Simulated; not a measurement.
The cost of calculations on CH9BSi2

CH9BSi2 (SMILES B.C#[SiH].[SiH4]) has 13 atoms, and is taken here as neutral and with spin multiplicity 1. A run at the r²SCAN-D4/def2-SVP level (109 basis functions) finished in 5.1 s, on 2 threads of an Intel Xeon at 2.5 GHz (Skylake/Cascade Lake). Every run below took under ten seconds.

Neighbour distances: Si–C 1.70 Å, Si–H 1.46 to 1.50 Å, C–H 1.09 Å, B–H 1.17 Å. No bond of normal length joins CH2Si, BH3 and SiH4, which come within 1.63 Å. Single points, computed with an electronic-structure code. Hardware for each run: 2 threads of an Intel Xeon at 2.5 GHz (Skylake/Cascade Lake).

Method     Basis                     Energy (hartree)  Wall time  Notes
r²SCAN-D4  def2-SVP (109 functions)  −646.76172        5.1 s      no search from other starts
HF         STO-3G (37 functions)     −637.86541        1.3 s

No cost ratio is given, since the runs differ in settings.

The r²SCAN-D4/def2-SVP run was launched with:
    dft run input.yaml --threads 2 --pin off --max-ram 4350MiB --events-out events.jsonl --progress --plain --runs-dir runs

Each time is the wall time of a single run on a shared host, where other jobs can slow it. The program was a development build of December 2026, and later builds may differ in speed. Unless noted, its times include a search for a lower state from other starts. The results hold for the settings shown, and need not be converged.
